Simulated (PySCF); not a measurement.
# Timings for C5H6O4: PW91 and PBE0

C5H6O4 (SMILES COC(=CC=O)C(=O)O) has 15 atoms, and is taken here as neutral and with spin multiplicity 1. An NMR calculation at the PBE0/pcSseg-1 level (183 basis functions) needed 24 s in PySCF, on 1 thread of an Arm Neoverse V1. Every run below took under a minute.

Neighbour distances: C–O 1.20 to 1.41 Å, C–C 1.35 to 1.50 Å, O–H 0.97 Å, C–H 1.08 to 1.10 Å. NMR calculation, run with PySCF 2.14.0 (with in-house routines). Settings: pcSseg-1 (183 functions); density fitting. PBE0 took 24 s on 1 thread of an Arm Neoverse V1. Result: mean C shielding 46.1 ppm, mean H shielding 25.99 ppm, HOMO–LUMO gap 5.06 eV.

Another geometry was used too. Neighbour distances: C–O 1.20 to 1.42 Å, C–C 1.35 to 1.51 Å, O–H 0.97 Å, C–H 1.09 to 1.10 Å. NMR calculation, computed with PySCF 2.14.0 (with in-house routines). Settings: pcSseg-1 (183 functions); density fitting; continuum solvent, dichloromethane. PW91 took 19 s on 1 thread of an Arm Neoverse V1. Result: mean C shielding 40.4 ppm, mean H shielding 25.50 ppm, HOMO–LUMO gap 2.67 eV.

Each time is the wall time of a single run on a shared host, where other jobs can slow it. The results hold for the settings shown, and need not be converged.
